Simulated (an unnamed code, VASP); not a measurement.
ReCl: results and run times by method

The system is a crystal of composition ReCl. A run at the r²SCAN level (2 atoms, 11×11×11 k mesh) took 2.8 min in VASP, with 1 MPI rank on an Intel Xeon Platinum 8481C (Sapphire Rapids).

Starting cell: 2 atoms, space group Fm-3m, edges of 3.867 Å, angles of 60°, 20.44 Å³ per atom. Relaxation of cell and atoms, run with the unnamed code. Further output: populations. Settings: plane waves to 420 eV with PAW; a 6×6×6 k mesh; spin-polarised; PBE. Result: relaxed volume 16.19 Å³/atom, no gap, net moment 1.67 μB.

Another cell: 2 atoms, space group Fm-3m, edges of 3.813 Å, angles of 60°, 19.61 Å³ per atom. Single point, computed with VASP 6.6.1. Settings: plane waves to 660 eV with PAW (Cl, Re); an 11×11×11 k mesh; no spin polarisation. r²SCAN took 2.8 min with 1 MPI rank on an Intel Xeon Platinum 8481C (Sapphire Rapids). Result: no gap, pressure −15.6 GPa.

The time of r²SCAN includes a first step with PBE, which took 24 s.

Each step of the r²SCAN run was launched with:
    mpirun -np 1 vasp_std > vasp.out

Times are wall-clock times, each measured once on a shared host, where other jobs can slow it. Results belong to these settings; their convergence is not shown here.
